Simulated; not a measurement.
# The cost of calculations on Mg3PbO4

The system is a crystal of composition Mg3PbO4. A relaxation of cell and atoms at the r²SCAN+rVV10 level (8 atoms, 8×8×8 k mesh) took 2.0 min, on 4 threads of an AMD EPYC (Zen 3). Every run below took under five minutes.

Starting cell: 8 atoms, space group R3m, edges of 11.728 Å, angles of 16.3°, 13.85 Å³ per atom. Relaxation of cell and atoms, computed with an electronic-structure code. Settings: plane waves to 500 eV with PAW; an 8×8×8 k mesh; no spin polarisation. r²SCAN+rVV10 took 2.0 min on 4 threads of an AMD EPYC (Zen 3). Result: relaxed volume 13.72 Å³/atom, gap 0.95 eV.

Starting cell: 8 atoms, space group P1, edges of 11.783, 11.769 and 11.773 Å, angles of 16.3°, 16.2° and 16.4°, 14.05 Å³ per atom. Relaxation of cell and atoms, run with an electronic-structure code. Further output: fields on a grid. Settings: plane waves to 420 eV with PAW; a 6×6×6 k mesh; no spin polarisation. PBEsol took 4.8 min on 4 threads of an AMD EPYC (Zen 3). Result: relaxed volume 13.54 Å³/atom, gap 2.01 eV.

The r²SCAN+rVV10 run was launched with `dft run input.yaml --threads 4 --pin off --max-ram 4608MiB --backend cpu --events-out ev --progress --plain --runs-dir out`.

Each time is the wall time of a single run on a host shared with other jobs, which makes it rough. The times of the program are those of a development build of December 2026. Gaps are read on the k mesh, which can miss the band edges. The results hold for the settings shown, and need not be converged.
